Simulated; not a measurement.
# How long does r²SCAN take for MgSnH2O2Cl2?

MgSnH2O2Cl2 has 8 atoms, and is taken here as neutral and with spin multiplicity 1. A run at the r²SCAN-D4/def2-SVP level (118 basis functions) finished in 1.9 s, on 2 threads of an Intel Xeon Platinum 8581C (Emerald Rapids). Every run below took under ten seconds.

Neighbour distances include: Sn–Cl 2.34 Å, Mg–Sn 3.16 Å, Sn–O 2.31 Å, Mg–Cl 2.12 Å. Single points, computed with an electronic-structure code. Hardware for each run: 2 threads of an Intel Xeon Platinum 8581C (Emerald Rapids).

| Method | Basis | Energy (hartree) | Wall time | Notes |
| --- | --- | --- | --- | --- |
| r²SCAN-D4 | def2-SVP (118 functions) | −1486.16180 | 1.9 s | no search from other starts; core potential |
| HF | STO-3G (66 functions) | −7218.74761 | 0.56 s |  |

No ratio is drawn from the two times, since the runs differ in settings.

The r²SCAN-D4/def2-SVP run was launched with `dft run input.yaml --threads 2 --pin off --max-ram 4350MiB --events-out events.jsonl --progress --plain --runs-dir runs`.

Each time is the wall time of a single run on a shared host, where other jobs can slow it. The times of the program are those of a development build of December 2026. Unless noted, its times include a search for a lower state from other starts. Results belong to these settings; their convergence is not shown here.
